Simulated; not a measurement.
# The cost of calculations on Al2GeH5F

Al2GeH5F has 9 atoms, and is taken here as neutral and with spin multiplicity 1. A run at the r²SCAN-D4/def2-SVP level (107 basis functions) needed 2.5 s, on 2 threads of an Arm Neoverse V1. Every run below took under ten seconds.

Neighbour distances include: Al–Ge 2.42 to 2.45 Å, Al–Al 2.60 Å, Al–F 1.66 Å, Ge–H 1.69 Å. No bond of normal length joins Al2GeH3F, H and H, which come within 0.84 Å. Single points, computed with an electronic-structure code. Hardware for each run: 2 threads of an Arm Neoverse V1.

| Method | Basis | Energy (hartree) | Wall time | Notes |
| --- | --- | --- | --- | --- |
| r²SCAN-D4 | def2-SVP (107 functions) | −2664.11397 | 2.5 s | no search from other starts |
| HF | STO-3G (46 functions) | −2630.57627 | 0.24 s |  |

No ratio is drawn from the two times, since the runs differ in settings.

The r²SCAN-D4/def2-SVP run was launched with `dft run input.yaml --threads 2 --pin off --max-ram 4350MiB --events-out events.jsonl --progress --plain --runs-dir runs`.

Each time is the wall time of a single run on a host shared with other jobs, which makes it rough. The times of the program are those of a development build of December 2026. Unless noted, its times include a search for a lower state from other starts. Results belong to these settings; their convergence is not shown here.
